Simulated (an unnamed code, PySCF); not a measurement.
# C2H6FGa: results and run times by method

C2H6FGa has 10 atoms, and is taken here as neutral and with spin multiplicity 1. A run at the CCSD(T)/def2-TZVPP level (225 basis functions) finished in 4.9 min in the unnamed code, on 4 threads of an Arm Neoverse V1, building on an earlier run.

Neighbour distances: Ga–F 1.78 Å, Ga–C 1.97 Å, C–H 1.10 Å. Single points, run with the unnamed code. Settings: no search from other starts; started from an earlier run. Hardware for each run: 4 threads of an Arm Neoverse V1.

| Method | Basis | Energy (hartree) | Correlation energy (hartree) | HOMO–LUMO gap (eV) | Wall time | Notes |
| --- | --- | --- | --- | --- | --- | --- |
| BLYP-D4 | def2-TZVP (177 functions) | −2104.67765 | – | 5.17 | 1.5 s |  |
| PBE-D4 | def2-TZVP (177 functions) | −2104.15333 | – | 5.27 | 1.4 s |  |
| B97M-V | def2-TZVP (177 functions) | −2104.24505 | – | 5.71 | 6.5 s |  |
| r²SCAN-D4 | def2-TZVP (177 functions) | −2104.55103 | – | 5.84 | 2.8 s |  |
| HF | def2-TZVP (177 functions) | −2102.04570 | – | 13.12 | 1.1 s |  |
| r²SCAN0-D4 | def2-TZVP (177 functions) | −2104.50445 | – | 7.73 | 3.7 s |  |
| ωB97M-V | def2-TZVP (177 functions) | −2104.46921 | – | 11.24 | 6.5 s |  |
| ωB97X-V | def2-TZVP (177 functions) | −2104.41872 | – | 11.65 | 6.0 s |  |
| MP2 | def2-TZVP (177 functions) | −2102.87026 | −0.82454 | – | 1.7 s | 12 frozen orbitals |
| RPA@PBE | def2-TZVP (177 functions) | −2103.28954 | −1.30558 | – | 3.2 s | 12 frozen orbitals |
| CCSD(T) | def2-TZVPP (225 functions) | −2102.94261 | −0.89463 | – | 4.9 min | 12 frozen orbitals |

No ratio to PBE-D4/def2-TZVP is drawn for the higher levels, because of different settings or a start from an earlier run.

Another geometry was used too. Neighbour distances: Ga–F 1.77 Å, Ga–C 1.95 Å, C–H 1.09 Å. Single points, computed with PySCF 2.14.0. Settings: density fitting. Each run used 2 threads of an AMD EPYC 7R43 (Zen 3).

| Method | Basis | Energy (hartree) | Correlation energy (hartree) | HOMO–LUMO gap (eV) | Dipole (D) | Notes |
| --- | --- | --- | --- | --- | --- | --- |
| PBE-D4 | def2-TZVPP (225 functions) | −2104.15575 | – | 5.29 | 2.66 |  |
| r²SCAN-D4 | def2-TZVPP (225 functions) | −2104.55445 | – | 5.86 | 2.73 |  |
| PBE0-D4 | def2-TZVPP (225 functions) | −2104.20978 | – | 7.41 | 2.79 |  |
| B2PLYP | def2-TZVPP (225 functions) | −2104.16095 | – | – | – | 12 frozen orbitals |
| MP2 | def2-TZVPP (225 functions) | −2102.88982 | −0.84093 | – | – | 12 frozen orbitals |
| CCSD(T) | def2-TZVP (177 functions) | −2102.92620 | −0.87970 | – | – | 12 frozen orbitals |

The CCSD(T)/def2-TZVPP run was launched with `dft run in.yaml --threads 4 --pin off --events-out ev --progress --plain --max-ram 3916MiB`.

Times are wall-clock times, each measured once on a host shared with other jobs, which makes it rough. The unnamed code was a development build of December 2026, and later builds may differ in speed. Results belong to these settings; their convergence is not shown here.
